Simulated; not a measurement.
# CH4LiSi: results and run times by method

CH4LiSi has 7 atoms, and is taken here as neutral and with spin multiplicity 2. A run at the r²SCAN-D4/def2-SVP level (61 basis functions) finished in 5.4 s, on 1 thread of an Arm Neoverse V1. Every run below took under ten seconds.

Neighbour distances include: Si–C 1.74 Å, Li–Si 2.56 Å, Li–C 2.35 Å, C–H 1.08 Å. No bond of normal length joins CH2LiSi, H and H, which come within 0.81 Å. Single points, run with an electronic-structure code. Settings: unrestricted. Hardware for each run: 1 thread of an Arm Neoverse V1.
- r²SCAN-D4 (def2-SVP, 61 functions; no search from other starts): 5.4 s; energy −337.12116 hartree
- HF (STO-3G, 23 functions): 0.32 s; energy −332.45882 hartree

No ratio is drawn from the two times, since the runs differ in settings. ⟨S²⟩ of the unrestricted determinant reaches 1.13, against 0.75 for a pure spin state.

The r²SCAN-D4/def2-SVP run was launched with `dft run input.yaml --threads 1 --pin off --max-ram 2610MiB --events-out events.jsonl --progress --plain --runs-dir runs`.

Times are wall-clock times, each measured once on a host shared with other jobs, which makes it rough. The times of the program are those of a development build of December 2026. Unless noted, its times include a search for a lower state from other starts. The results hold for the settings shown, and need not be converged.
